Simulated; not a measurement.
Ga4H4O8: results and run times by method

Ga4H4O8 has 16 atoms, and is taken here with a charge of −1 and with spin multiplicity 2. A run at the PBE0-D4/def2-SVP level (260 basis functions) finished in 56 s, on 4 threads of an Arm Neoverse N1. Every run below took under a minute.

Neighbour distances include: Ga–Ga 2.97 Å, Ga–O 1.79 to 1.96 Å, O–O 1.64 Å, Ga–H 1.55 Å. Single points, run with an electronic-structure code. Settings: def2-SVP (260 functions); unrestricted; no search from other starts. Each run used 4 threads of an Arm Neoverse N1.

Method   Energy (hartree)  Wall time  Notes
PBE-D4   −8300.66535       22 s       started from an earlier run
PBE0-D4  −8300.77483       56 s

No ratio is drawn from the two times, since the runs differ in settings. The highest filled level lies above zero in at least one run, where the extra charge is then held only by the finite basis.

The PBE0-D4 run was launched with:
    dft run in.yaml --threads 4 --pin off --events-out ev --progress --plain --max-ram 6963MiB

Times are wall-clock times, each measured once on a host shared with other jobs, which makes it rough. The times of the program are those of a development build of December 2026. The results hold for the settings shown, and need not be converged.
